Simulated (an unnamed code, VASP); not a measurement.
Timings for RuICl: PBE, HSE06 and more

The system is a slab of composition RuICl. A run at the HSE06 level (3 atoms, 6×6×1 k mesh) needed 2.2 min in the unnamed code, on 4 threads of an Arm Neoverse V2.

Cell: 3 atoms, edges of 3.696, 3.696 and 30.702 Å, angles of 90°, 90° and 120°. Single points with forces, stress and bands on a path, computed with the unnamed code. Settings: no spin polarisation. Hardware for each run: 4 threads of an Arm Neoverse V2.

Method  Basis        k mesh   Gap (eV)  Largest force (eV/Å)  Wall time
PBE     PAW, 420 eV  12×12×1  0.62      0.092                 7.9 s
r²SCAN  PAW, 500 eV  12×12×1  0.86      0.001                 12 s
HF      PAW, 420 eV  6×6×1    8.80      3.572                 2.9 min
HSE06   PAW, 420 eV  6×6×1    1.82      0.454                 2.2 min
PBE0    PAW, 420 eV  6×6×1    2.57      0.533                 2.1 min

On like hardware and at like settings, PBE0 took about 0.72 times as long as HF. A ratio under one can come from fewer iterations or a quieter host.

The cell is the same as above. Single points with forces and stress, computed with VASP 6.6.1. Settings: plane waves to 520 eV with PAW (Cl, I, Ru_pv); no spin polarisation.

Method  k mesh   Gap (eV)  Largest force (eV/Å)
PBE     12×12×1  0.62      0.081
r²SCAN  12×12×1  0.86      0.034
PBE0    6×6×1    2.57      0.515

The gap is 0.24 eV wider with r²SCAN than with PBE.

The starting cell is the same as above. Relaxation of the atoms and part of the cell, computed with the unnamed code. Further output: fields on a grid. Settings: plane waves to 420 eV with PAW; a 6×6×1 k mesh; no spin polarisation. HSE06 took 7.1 min on 4 threads of an Arm Neoverse V2. Result: gap 1.71 eV.

Another structure of this composition, at the start: 3 atoms, edges of 3.720, 3.720 and 30.702 Å, angles of 90°, 90° and 120°. Relaxations of the atoms and part of the cell, computed with the unnamed code. Settings: a 12×12×1 k mesh; no spin polarisation. Each one ran with 4 threads of an Arm Neoverse V2.

Method  Basis        Gap (eV)  Wall time
LDA     PAW, 420 eV  0.55      19 s
r²SCAN  PAW, 500 eV  0.86      48 s

No cost ratio is given, since the runs differ in settings.

The HSE06 (single point) run was launched with:
    dft run input.yaml --threads 4 --pin off --max-ram 5529MiB --backend cpu --events-out ev --progress --plain --runs-dir out

Times are wall-clock times, each measured once on a shared host, where other jobs can slow it. The times of the unnamed code are those of a development build of December 2026. Gaps lie between the cell's highest filled and lowest empty level on the k mesh. The results hold for the settings shown, and need not be converged.
